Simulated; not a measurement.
# What r²SCAN and CCSD(T) cost for C5H3ClN2

C5H3ClN2 (SMILES C#Cc1cc(Cl)n[nH]1) has 11 atoms, and is taken here as neutral and with spin multiplicity 1. A run at the CCSD(T)/def2-SVP level (131 basis functions) needed 49 s, on 2 threads of an Intel Xeon at 2.7 GHz. Every run below took under a minute.

Neighbour distances include: C–Cl 1.72 Å, N–N 1.34 Å, C–N 1.33 to 1.37 Å, C–C 1.21 to 1.42 Å. Single points, run with an electronic-structure code. Each one ran with 2 threads of an Intel Xeon at 2.7 GHz.

| Method | Basis | Energy (hartree) | Correlation energy (hartree) | Wall time | Notes |
| --- | --- | --- | --- | --- | --- |
| MP2 | def2-TZVPP (301 functions) | −760.86354 | −1.35919 | 25 s | 12 frozen orbitals |
| CCSD(T) | def2-SVP (131 functions) | −760.18380 | −1.17759 | 49 s | 12 frozen orbitals |

No ratio is drawn from the two times, since the runs differ in settings.

Another geometry was used too. Neighbour distances include: C–Cl 1.70 Å, N–N 1.33 Å, C–N 1.32 to 1.36 Å, C–C 1.20 to 1.40 Å. Single point, run with an electronic-structure code. Settings: def2-SVP (131 functions); no search from other starts. r²SCAN-D4 took 0.94 s on 2 threads of an AMD EPYC 9R45 (Zen 5). Result: energy −761.38317 hartree, HOMO–LUMO gap 4.52 eV.

The CCSD(T)/def2-SVP run was launched with `dft run input.yaml --threads 2 --pin off --max-ram 5220MiB --events-out events.jsonl --progress --plain --runs-dir runs`.

Each time is the wall time of a single run on a shared host, where other jobs can slow it. The times of the program are those of a development build of December 2026. Unless noted, its times include a search for a lower state from other starts. The results hold for the settings shown, and need not be converged.
